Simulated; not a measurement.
# C3H8Al at 2 levels of theory: results, times and hardware

C3H8Al (SMILES C[CH2][Al+][CH3]) has 12 atoms, and is taken here with a charge of +1 and with spin multiplicity 3, which need not be its ground state. A run at the PBE0/def2-TZVPD level (226 basis functions) needed 45 s, on 1 thread of an Arm Neoverse V2.

Neighbour distances: Al–C 1.93 to 1.95 Å, C–C 1.55 Å, C–H 1.09 to 1.10 Å. Single point, run with an electronic-structure code. Settings: def2-TZVPD (226 functions); unrestricted. PBE0 took 45 s on 1 thread of an Arm Neoverse V2. Result: energy −360.91401 hartree.

Another geometry was used too. Neighbour distances: Al–C 1.96 to 1.98 Å, C–C 1.55 Å, C–H 1.09 to 1.11 Å. Single point, run with an electronic-structure code. Settings: def2-SVP (100 functions); unrestricted; no search from other starts. r²SCAN-D4 took 7.2 s on 1 thread of an Arm Neoverse V2. Result: energy −360.85953 hartree.

The PBE0/def2-TZVPD run was launched with `dft run input.yaml --threads 1 --pin off --max-ram 2610MiB --events-out events.jsonl --progress --plain --runs-dir runs`.

Each time is the wall time of a single run on a host shared with other jobs, which makes it rough. The program was a development build of December 2026, and later builds may differ in speed. Unless noted, its times include a search for a lower state from other starts. Results belong to these settings; their convergence is not shown here.
